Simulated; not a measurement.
# What r²SCAN and CCSD(T) cost for C4H4FOP

C4H4FOP (SMILES Cc1cpc(F)o1) has 11 atoms, and is taken here as neutral and with spin multiplicity 1. A run at the CCSD(T)/def2-SVP level (122 basis functions) finished in 32 s, on 2 threads of an Arm Neoverse V1. Every run below took under a minute.

Neighbour distances include: C–P 1.72 to 1.79 Å, C–F 1.31 Å, C–O 1.33 to 1.37 Å, C–C 1.36 to 1.48 Å. Single points, computed with an electronic-structure code. Each one ran with 2 threads of an Arm Neoverse V1.

| Method | Basis | Energy (hartree) | Correlation energy (hartree) | Wall time | Notes |
| --- | --- | --- | --- | --- | --- |
| MP2 | def2-TZVPP (284 functions) | −670.20621 | −1.26523 | 16 s | 11 frozen orbitals |
| CCSD(T) | def2-SVP (122 functions) | −669.51983 | −1.08619 | 32 s | 11 frozen orbitals |

No cost ratio is given, since the runs differ in settings.

Another geometry was used too. Neighbour distances include: C–P 1.71 to 1.77 Å, C–F 1.33 Å, C–O 1.33 to 1.35 Å, C–C 1.36 to 1.49 Å. Single point, computed with an electronic-structure code. Settings: def2-SVP (122 functions); no search from other starts. r²SCAN-D4 took 3.3 s on 2 threads of an Arm Neoverse V1. Result: energy −670.67702 hartree.

The CCSD(T)/def2-SVP run was launched with `dft run input.yaml --threads 2 --pin off --max-ram 4350MiB --events-out events.jsonl --progress --plain --runs-dir runs`.

Each time is the wall time of a single run on a shared host, where other jobs can slow it. The program was a development build of December 2026, and later builds may differ in speed. Unless noted, its times include a search for a lower state from other starts. Results belong to these settings; their convergence is not shown here.
